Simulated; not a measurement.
# C3H2Cl2O: results and run times by method

C3H2Cl2O (SMILES O=C=C(Cl)CCl) has 8 atoms, and is taken here as neutral and with spin multiplicity 1. A run at the r²SCAN-D4/def2-SVP level (102 basis functions) took 1.7 s, on 2 threads of an Intel Xeon.

Neighbour distances: C–Cl 1.76 to 1.81 Å, C–O 1.16 Å, C–C 1.30 to 1.48 Å, C–H 1.09 Å. Single points, computed with an electronic-structure code. Each one ran with 2 threads of an Intel Xeon.

| Method | Basis | Energy (hartree) | Wall time | Notes |
| --- | --- | --- | --- | --- |
| r²SCAN-D4 | def2-SVP (102 functions) | −1110.50483 | 1.7 s | no search from other starts |
| HF | STO-3G (40 functions) | −1096.29989 | 0.29 s |  |

No ratio is drawn from the two times, since the runs differ in settings.

The r²SCAN-D4/def2-SVP run was launched with `dft run input.yaml --threads 2 --pin off --max-ram 4350MiB --events-out events.jsonl --progress --plain --runs-dir runs`.

Each time is the wall time of a single run on a host shared with other jobs, which makes it rough. The program was a development build of December 2026, and later builds may differ in speed. Unless noted, its times include a search for a lower state from other starts. The results hold for the settings shown, and need not be converged.
